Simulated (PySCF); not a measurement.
# The cost of calculations on C6H11N

C6H11N (SMILES CNC1CC=CC1) has 18 atoms, and is taken here as neutral and with spin multiplicity 1. An NMR calculation at the PBE0/pcSseg-1 level (174 basis functions) needed 60 s in PySCF, on 1 thread of an Intel Xeon at 2.5 GHz. Every run below took under five minutes.

Neighbour distances: C–N 1.45 Å, C–C 1.32 to 1.54 Å, N–H 1.02 Å, C–H 1.08 to 1.11 Å. NMR calculations with field gradients, computed with PySCF 2.14.0 (with in-house routines). Settings: density fitting.

| Method | Basis | Mean C shielding (ppm) | Mean H shielding (ppm) | HOMO–LUMO gap (eV) | Wall time | Hardware | Notes |
| --- | --- | --- | --- | --- | --- | --- | --- |
| OPBE | 6-311G** (192 functions) | 116.7 | 28.86 | 4.73 | 47 s | 1 thread, Arm Neoverse V1 | also a triplet excitation |
| PBE0 | pcSseg-1 (174 functions) | 109.1 | 28.69 | 7.12 | 60 s | 1 thread, Intel Xeon at 2.5 GHz |  |

No cost ratio is given, since the runs differ in hardware and settings.

Times are wall-clock times, each measured once on a host shared with other jobs, which makes it rough. Results belong to these settings; their convergence is not shown here.
